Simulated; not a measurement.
# CsNa: results and run times by method

CsNa has 2 atoms, and is taken here with a charge of −1 and with spin multiplicity 2. A run at the CCSD(T)/def2-SVP level (39 basis functions) finished in 2.1 s, on 1 thread of an Arm Neoverse V1.

Neighbour distances: Cs–Na 3.90 Å. Single points, run with an electronic-structure code. Settings: def2-SVP (39 functions); unrestricted; core potential. Each run used 1 thread of an Arm Neoverse V1.
- ωB97M-V (density fitting): 15 s; energy −182.29655 hartree
- MP2 (1 frozen orbital): 1.1 s; energy −181.70639 hartree, correlation energy −0.05257 hartree
- CCSD (1 frozen orbital): 1.8 s; energy −181.72472 hartree, correlation energy −0.07090 hartree
- CCSD(T) (1 frozen orbital): 2.1 s; energy −181.72662 hartree, correlation energy −0.07281 hartree

No ratio to ωB97M-V is drawn for MP2, CCSD or CCSD(T), since the runs differ in settings. ⟨S²⟩ of the unrestricted determinant reaches 1.07, against 0.75 for a pure spin state. MP2 gives 72 % of the correlation energy of CCSD(T). The T1 diagnostic reaches 0.055, so coupled cluster is less dependable here than usual.

The CCSD(T) run was launched with `dft run in.yaml --threads 1 --pin off --max-ram 3480MiB --events-out events.jsonl --progress --plain --runs-dir runs`.

Times are wall-clock times, each measured once on a host shared with other jobs, which makes it rough. The times of the program are those of a development build of December 2026. Unless noted, its times include a search for a lower state from other starts. Results belong to these settings; their convergence is not shown here.
